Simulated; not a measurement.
C2H3Cl3Si at 2 levels of theory: results, times and hardware

C2H3Cl3Si (SMILES C=C(Cl)[SiH](Cl)Cl) has 9 atoms, and is taken here as neutral and with spin multiplicity 1. A run at the r²SCAN-D4/def2-SVP level (115 basis functions) took 2.9 s, on 2 threads of an Arm Neoverse V1.

Neighbour distances include: Si–Cl 2.01 Å, C–Cl 1.74 Å, Si–C 1.90 Å, C–C 1.32 Å. Single points, run with an electronic-structure code. Hardware for each run: 2 threads of an Arm Neoverse V1.

Method     Basis                     Energy (hartree)  HOMO–LUMO gap (eV)  Wall time  Notes
r²SCAN-D4  def2-SVP (115 functions)  −1747.45045       4.93                2.9 s      no search from other starts
HF         STO-3G (49 functions)     −1725.97412       –                   0.28 s

No cost ratio is given, since the runs differ in settings.

The r²SCAN-D4/def2-SVP run was launched with:
    dft run input.yaml --threads 2 --pin off --max-ram 5220MiB --events-out events.jsonl --progress --plain --runs-dir runs

Times are wall-clock times, each measured once on a host shared with other jobs, which makes it rough. The program was a development build of December 2026, and later builds may differ in speed. Unless noted, its times include a search for a lower state from other starts. Results belong to these settings; their convergence is not shown here.
